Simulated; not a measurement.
# Timings for BeAl2Se3O: PBE and r²SCAN

The system is a crystal of composition BeAl2Se3O. A run at the r²SCAN level (7 atoms, 6×6×2 k mesh) needed 17 s, on 1 thread of an Intel Xeon Platinum 8259CL (Cascade Lake). Every run below took under a minute.

Cell: 7 atoms, space group P-6m2, edges of 3.742, 3.742 and 14.140 Å, angles of 90°, 90° and 120°, 24.50 Å³ per atom. Single points with forces and stress, run with an electronic-structure code. Settings: no spin polarisation. Hardware for each run: 1 thread of an Intel Xeon Platinum 8259CL (Cascade Lake).

| Method | Basis | k mesh | Gap (eV) | Pressure (GPa) | Largest force (eV/Å) | Wall time |
| --- | --- | --- | --- | --- | --- | --- |
| PBE | PAW, 420 eV | 6×6×1 | 3.09 | 0.0 | 0.002 | 4.1 s |
| r²SCAN | PAW, 500 eV | 6×6×2 | 3.62 | −1.6 | 0.268 | 17 s |

No cost ratio is given, since the runs differ in settings.

The r²SCAN run was launched with `dft run input.yaml --threads 1 --pin off --max-ram 2560MiB --backend cpu --events-out ev --progress --plain --runs-dir out`.

Each time is the wall time of a single run on a shared host, where other jobs can slow it. The times of the program are those of a development build of December 2026. Gaps are read on the k mesh, which can miss the band edges. Results belong to these settings; their convergence is not shown here.
